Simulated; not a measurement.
Timings for V2F6: BLYP, MP2 and more

V2F6 has 8 atoms, and is taken here as neutral and with spin multiplicity 1. A run at the MP2/def2-TZVP level (276 basis functions) needed 43 s, on 4 threads of an Arm Neoverse V2, building on an earlier run. Every run below took under a minute.

Neighbour distances: V–V 3.08 Å, V–F 1.71 to 1.93 Å. Single points, computed with an electronic-structure code. Settings: def2-TZVP (276 functions); no search from other starts; started from an earlier run. Each run used 4 threads of an Arm Neoverse V2.

Method     Energy (hartree)  Correlation energy (hartree)  HOMO–LUMO gap (eV)  Wall time  Notes
BLYP-D4    −2487.73842       –                             0.17                4.8 s
revPBE-D4  −2487.26757       –                             0.08                4.2 s
r²SCAN-D4  −2487.36399       –                             0.55                9.5 s
HF         −2482.97607       –                             14.77               17 s
PBE0-D4    −2486.65028       –                             3.72                12 s
MP2        −2485.20926       −2.23316                      –                   43 s       16 frozen orbitals

No ratio to BLYP-D4 is drawn for r²SCAN-D4, PBE0-D4 or MP2, because of a start from an earlier run.

The MP2 run was launched with:
    dft run in.yaml --threads 4 --pin off --events-out ev --progress --plain --max-ram 4787MiB

Each time is the wall time of a single run on a shared host, where other jobs can slow it. The times of the program are those of a development build of December 2026. The results hold for the settings shown, and need not be converged.
